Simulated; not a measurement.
# The cost of calculations on C3H11BS

C3H11BS (SMILES C[BH2-][SH+]CC) has 16 atoms, and is taken here as neutral and with spin multiplicity 1. A run at the CCSD(T)/def2-SVP level (129 basis functions) finished in 15 s, on 2 threads of an Intel Xeon Platinum 8259CL (Cascade Lake).

Neighbour distances include: C–S 1.82 Å, B–S 1.99 Å, C–C 1.51 Å, B–C 1.60 Å. Single points, computed with an electronic-structure code. Hardware for each run: 2 threads of an Intel Xeon Platinum 8259CL (Cascade Lake).

| Method | Basis | Energy (hartree) | Correlation energy (hartree) | HOMO–LUMO gap (eV) | Dipole (D) | Wall time | Notes |
| --- | --- | --- | --- | --- | --- | --- | --- |
| PBE0 | def2-SVPD (195 functions) | −543.42788 | – | 7.54 | 4.51 | 7.5 s | also forces |
| MP2 | def2-TZVPP (320 functions) | −543.12088 | −0.85290 | – | – | 11 s | 9 frozen orbitals |
| CCSD(T) | def2-SVP (129 functions) | −542.76007 | −0.78839 | – | – | 15 s | 9 frozen orbitals |

No ratio to PBE0/def2-SVPD is drawn for MP2/def2-TZVPP or CCSD(T)/def2-SVP, since the runs differ in settings.

Another geometry was used too. Neighbour distances include: C–S 1.84 Å, B–S 2.04 Å, C–C 1.52 Å, B–C 1.61 Å. Single point, computed with an electronic-structure code. Settings: def2-SVP (129 functions); no search from other starts. r²SCAN-D4 took 2.4 s on 2 threads of an Intel Xeon Platinum 8259CL (Cascade Lake). Result: energy −543.61226 hartree, HOMO–LUMO gap 6.20 eV.

The CCSD(T)/def2-SVP run was launched with `dft run input.yaml --threads 2 --pin off --max-ram 6090MiB --events-out events.jsonl --progress --plain --runs-dir runs`.

Times are wall-clock times, each measured once on a shared host, where other jobs can slow it. The program was a development build of December 2026, and later builds may differ in speed. Unless noted, its times include a search for a lower state from other starts. The results hold for the settings shown, and need not be converged.
